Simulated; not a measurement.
# C5H8OSi: results and run times by method

C5H8OSi (SMILES C#C[Si](C)(C)C=O) has 15 atoms, and is taken here as neutral and with spin multiplicity 1. A run at the CCSD(T)/def2-SVP level (142 basis functions) needed 85 s, on 2 threads of an Intel Xeon at 2.5 GHz (Skylake/Cascade Lake).

Neighbour distances: Si–C 1.84 to 1.95 Å, C–O 1.22 Å, C–C 1.23 Å, C–H 1.08 to 1.14 Å. Single points, computed with an electronic-structure code. Each one ran with 2 threads of an Intel Xeon at 2.5 GHz (Skylake/Cascade Lake).
- MP2 (def2-TZVPP, 340 functions; 11 frozen orbitals): 56 s; energy −559.01936 hartree, correlation energy −1.15901 hartree
- CCSD(T) (def2-SVP, 142 functions; 11 frozen orbitals): 85 s; energy −558.48639 hartree, correlation energy −1.04024 hartree

No cost ratio is given, since the runs differ in settings.

Another geometry was used too. Neighbour distances: Si–C 1.86 to 1.93 Å, C–O 1.21 Å, C–C 1.20 Å, C–H 1.05 to 1.11 Å. Single point, computed with an electronic-structure code. Settings: def2-SVP (142 functions); no search from other starts. r²SCAN-D4 took 11 s on 2 threads of an Intel Xeon at 2.5 GHz (Skylake/Cascade Lake). Result: energy −559.52459 hartree, HOMO–LUMO gap 3.19 eV.

The CCSD(T)/def2-SVP run was launched with `dft run input.yaml --threads 2 --pin off --max-ram 5220MiB --events-out events.jsonl --progress --plain --runs-dir runs`.

Times are wall-clock times, each measured once on a host shared with other jobs, which makes it rough. The times of the program are those of a development build of December 2026. Unless noted, its times include a search for a lower state from other starts. The results hold for the settings shown, and need not be converged.
